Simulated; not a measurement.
# TiSi6: results and run times by method

TiSi6 has 7 atoms, and is taken here with a charge of +1 and with spin multiplicity 4, which need not be its ground state. A run at the CCSD(T)/def2-SVP level (139 basis functions) finished in 76 s, on 4 threads of an Arm Neoverse V2, building on an earlier run. Every run below took under five minutes.

Neighbour distances: Ti–Si 2.63 Å, Si–Si 2.39 to 2.49 Å. Single points, run with an electronic-structure code. Settings: unrestricted; no search from other starts. Each one ran with 4 threads of an Arm Neoverse V2.

| Method | Basis | Energy (hartree) | Correlation energy (hartree) | Wall time | Notes |
| --- | --- | --- | --- | --- | --- |
| PBE-D4 | def2-TZVP (267 functions) | −2585.13962 | – | 25 s | started from an earlier run |
| revPBE-D4 | def2-TZVP (267 functions) | −2585.80094 | – | 37 s | started from an earlier run |
| r²SCAN-D4 | def2-TZVP (267 functions) | −2586.00699 | – | 99 s | started from an earlier run |
| HF | STO-3G (72 functions) | −2553.08859 | – | 1.3 s |  |
| LC-ωPBE | def2-TZVP (267 functions) | −2585.34218 | – | 59 s | started from an earlier run |
| PBE0-D4 | def2-TZVP (267 functions) | −2585.28021 | – | 2.1 min | started from an earlier run |
| MP2 | def2-TZVP (267 functions) | −2582.66713 | −0.93907 | 27 s | 35 frozen orbitals; started from an earlier run |
| CCSD(T) | def2-SVP (139 functions) | −2581.86900 | −0.85775 | 76 s | 35 frozen orbitals; started from an earlier run |

No ratio to PBE-D4/def2-TZVP is drawn for the higher levels, because of different settings or a start from an earlier run. ⟨S²⟩ of the unrestricted determinant reaches 4.37, against 3.75 for a pure spin state. The T1 diagnostic reaches 0.051, so coupled cluster is less dependable here than usual.

The CCSD(T)/def2-SVP run was launched with `dft run in.yaml --threads 4 --pin off --events-out ev --progress --plain --max-ram 4787MiB`.

Each time is the wall time of a single run on a shared host, where other jobs can slow it. The program was a development build of December 2026, and later builds may differ in speed. The results hold for the settings shown, and need not be converged.
